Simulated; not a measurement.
The cost of calculations on CH3BLi2

CH3BLi2 has 7 atoms, and is taken here as neutral and with spin multiplicity 1. A run at the r²SCAN-D4/def2-SVP level (61 basis functions) finished in 1.1 s, on 2 threads of an Arm Neoverse V2. Every run below took under ten seconds.

Neighbour distances include: B–C 1.44 Å, Li–C 2.52 to 2.53 Å, Li–B 2.08 Å, Li–Li 2.38 Å. Single points, computed with an electronic-structure code. Each one ran with 2 threads of an Arm Neoverse V2.

Method     Basis                    Energy (hartree)  Wall time  Notes
r²SCAN-D4  def2-SVP (61 functions)  −79.60826         1.1 s      no search from other starts
HF         STO-3G (23 functions)    −78.08589         0.08 s

No ratio is drawn from the two times, since the runs differ in settings.

The r²SCAN-D4/def2-SVP run was launched with:
    dft run input.yaml --threads 2 --pin off --max-ram 4350MiB --events-out events.jsonl --progress --plain --runs-dir runs

Each time is the wall time of a single run on a shared host, where other jobs can slow it. The times of the program are those of a development build of December 2026. Unless noted, its times include a search for a lower state from other starts. The results hold for the settings shown, and need not be converged.
